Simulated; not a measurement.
What PBEsol and r²SCAN cost for ScIn31As31

The system is a supercell of composition ScIn31As31. A run at the r²SCAN level (63 atoms, 1×1×1 shifted k mesh) took 12 s, on one NVIDIA GB200 GPU and 8 threads of an Arm Neoverse V2. Every run below took under a minute.

Cell: 63 atoms, edges of 12.175 Å, angles of 90°, 28.64 Å³ per atom. Single point with forces, populations and analysis of states, computed with an electronic-structure code. Settings: plane waves to 500 eV with PAW; a 1×1×1 shifted k mesh; spin-polarised; symmetry off. r²SCAN took 12 s on one NVIDIA GB200 GPU and 8 threads of an Arm Neoverse V2. Result: gap 0.43 eV, largest force 0.076 eV/Å, net moment 1.00 μB.

Starting cell: 63 atoms, edges of 12.175 Å, angles of 90°, 28.64 Å³ per atom. Its atoms' positions may differ from those above. Relaxation of the atoms, computed with an electronic-structure code. Further output: populations. Settings: plane waves to 420 eV with PAW; a 1×1×1 shifted k mesh; spin-polarised; symmetry off. PBEsol took 24 s on one NVIDIA GB200 GPU and 8 threads of an Arm Neoverse V2. Result: gap 0.24 eV, net moment 1.00 μB.

The r²SCAN run was launched with:
    dft run in.yaml --threads 8 --pin off --max-ram 118750MiB --runs-dir r --events-out ev --progress --plain --backend cuda --devices 0, --max-vram 170GiB

Each time is the wall time of a single run on a host shared with other jobs, which makes it rough. Other jobs may have used the GPU too. The program was a development build of December 2026, and later builds may differ in speed. With spin, its times can include a search for a lower state. Gaps lie between the cell's highest filled and lowest empty level on the k mesh. Results belong to these settings; their convergence is not shown here.
